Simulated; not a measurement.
The cost of calculations on C2H2SiZn2

C2H2SiZn2 (SMILES [SiH2]=C=[C]1[Zn][Zn]1) has 7 atoms, and is taken here as neutral and with spin multiplicity 1. A run at the r²SCAN-D4/def2-SVP level (118 basis functions) needed 2.6 s, on 2 threads of an Arm Neoverse V2.

Neighbour distances include: Zn–Zn 2.56 Å, Zn–C 2.25 to 2.26 Å, Si–C 1.76 Å, C–C 1.27 Å. Single points, run with an electronic-structure code. Each one ran with 2 threads of an Arm Neoverse V2.

Method     Basis                     Energy (hartree)  Wall time  Notes
r²SCAN-D4  def2-SVP (118 functions)  −3924.77303       2.6 s      no search from other starts
HF         STO-3G (57 functions)     −3875.91949       5.1 s

No ratio is drawn from the two times, since the runs differ in settings.

The r²SCAN-D4/def2-SVP run was launched with:
    dft run input.yaml --threads 2 --pin off --max-ram 4350MiB --events-out events.jsonl --progress --plain --runs-dir runs

Each time is the wall time of a single run on a host shared with other jobs, which makes it rough. The program was a development build of December 2026, and later builds may differ in speed. Unless noted, its times include a search for a lower state from other starts. The results hold for the settings shown, and need not be converged.
